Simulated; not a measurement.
# The cost of calculations on CH2NaS

CH2NaS (SMILES [CH2][S][Na]) has 5 atoms, and is taken here as neutral and with spin multiplicity 2. A run at the CCSD(T)/def2-TZVP level (112 basis functions) finished in 1.9 min, on 1 thread of an AMD EPYC (Zen 3). Every run below took under five minutes.

Neighbour distances: Na–S 2.58 Å, C–S 1.70 Å, C–H 1.10 Å. Single points, run with an electronic-structure code. Settings: unrestricted. Each one ran with 1 thread of an AMD EPYC (Zen 3).

| Method | Basis | Energy (hartree) | Correlation energy (hartree) | Dipole (D) | Wall time | Notes |
| --- | --- | --- | --- | --- | --- | --- |
| PBE0 | def2-TZVPD (136 functions) | −599.50420 | – | 7.75 | 27 s | also forces |
| CCSD(T) | def2-TZVP (112 functions) | −598.96657 | −0.54329 | – | 1.9 min | 7 frozen orbitals |

No cost ratio is given, since the runs differ in settings.

Another geometry was used too. Neighbour distances: Na–S 2.62 Å, C–S 1.65 Å, C–H 1.08 Å. Single point, computed with an electronic-structure code. Settings: def2-SVP (57 functions); unrestricted; no search from other starts. r²SCAN-D4 took 6.3 s on 1 thread of an AMD EPYC (Zen 3). Result: energy −599.47145 hartree.

The CCSD(T)/def2-TZVP run was launched with `dft run input.yaml --threads 1 --pin off --max-ram 2610MiB --events-out events.jsonl --progress --plain --runs-dir runs`.

Times are wall-clock times, each measured once on a shared host, where other jobs can slow it. The program was a development build of December 2026, and later builds may differ in speed. Unless noted, its times include a search for a lower state from other starts. The results hold for the settings shown, and need not be converged.
